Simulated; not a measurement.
CH8BN at 3 levels of theory: results, times and hardware

CH8BN has 11 atoms, and is taken here with a charge of −1 and with spin multiplicity 2. A run at the PBE0-D4/def2-TZVPD level (183 basis functions) needed 9.0 s, on 4 threads of an Arm Neoverse V1, building on an earlier run. Every run below took under a minute.

Neighbour distances include: C–N 1.48 Å, B–N 1.64 Å, N–H 1.03 Å, C–H 1.10 Å. Single points, computed with an electronic-structure code. Settings: def2-TZVPD (183 functions); unrestricted; no search from other starts; started from an earlier run. Hardware for each run: 4 threads of an Arm Neoverse V1.

Method     Energy (hartree)  Wall time
PBE-D4     −122.36621        8.5 s
r²SCAN-D4  −122.45729        10 s
PBE0-D4    −122.38576        9.0 s

No ratio to PBE-D4 is drawn for r²SCAN-D4 or PBE0-D4, because of a start from an earlier run. The highest filled level lies above zero in at least one run, where the extra charge is then held only by the finite basis.

The PBE0-D4 run was launched with:
    dft run in.yaml --threads 4 --pin off --events-out ev --progress --plain --max-ram 3916MiB

Times are wall-clock times, each measured once on a host shared with other jobs, which makes it rough. The program was a development build of December 2026, and later builds may differ in speed. The results hold for the settings shown, and need not be converged.
